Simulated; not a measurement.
Timings for C2H4MgO: PBE, CCSD(T) and more

C2H4MgO (SMILES C=C[O][MgH]) has 8 atoms, and is taken here as neutral and with spin multiplicity 1. A run at the CCSD(T)/def2-TZVPP level (181 basis functions) needed 3.2 min, on 2 threads of an AMD EPYC 7571. Every run below took under five minutes.

Neighbour distances include: Mg–O 1.78 Å, C–O 1.32 Å, C–C 1.33 Å, Mg–H 1.69 Å. Single points, run with an electronic-structure code. Settings: def2-TZVPP (181 functions). Each one ran with 2 threads of an AMD EPYC 7571.

Method     Energy (hartree)  Correlation energy (hartree)  HOMO–LUMO gap (eV)  Wall time  Notes
PBE-D4     −353.67195        –                             –                   6.0 s
r²SCAN-D4  −353.86843        –                             –                   12 s
B3LYP-D4   −354.01796        –                             –                   8.0 s
PBE0-D4    −353.69715        –                             5.22                8.5 s
ωB97M-V    −353.90660        –                             –                   18 s
CCSD(T)    −353.41751        −0.81813                      –                   3.2 min    4 frozen orbitals

With matching settings and hardware, r²SCAN-D4 took about 1.9 times as long as PBE-D4, ωB97M-V about 3.0 times and CCSD(T) about 32 times.

The CCSD(T) run was launched with:
    dft run in.yaml --threads 2 --pin off --events-out ev --progress --plain --max-ram 4352MiB

Times are wall-clock times, each measured once on a shared host, where other jobs can slow it. The program was a development build of December 2026, and later builds may differ in speed. Unless noted, its times include a search for a lower state from other starts. The results hold for the settings shown, and need not be converged.
